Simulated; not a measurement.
# The cost of calculations on CH3STe

CH3STe (SMILES C=[Te+]S) has 6 atoms, and is taken here with a charge of +1 and with spin multiplicity 1. A run at the r²SCAN-D4/def2-SVP level (73 basis functions) took 1.0 s, on 2 threads of an Arm Neoverse V2. Every run below took under ten seconds.

Neighbour distances: Te–S 2.34 Å, C–Te 1.98 Å, S–H 1.35 Å, C–H 1.08 Å. Single points, run with an electronic-structure code. Each one ran with 2 threads of an Arm Neoverse V2.
- r²SCAN-D4 (def2-SVP, 73 functions; no search from other starts; core potential): 1.0 s; energy −705.69078 hartree
- HF (STO-3G, 44 functions): 0.22 s; energy −6979.19445 hartree

No cost ratio is given, since the runs differ in settings.

The r²SCAN-D4/def2-SVP run was launched with `dft run input.yaml --threads 2 --pin off --max-ram 4350MiB --events-out events.jsonl --progress --plain --runs-dir runs`.

Each time is the wall time of a single run on a host shared with other jobs, which makes it rough. The times of the program are those of a development build of December 2026. Unless noted, its times include a search for a lower state from other starts. The results hold for the settings shown, and need not be converged.
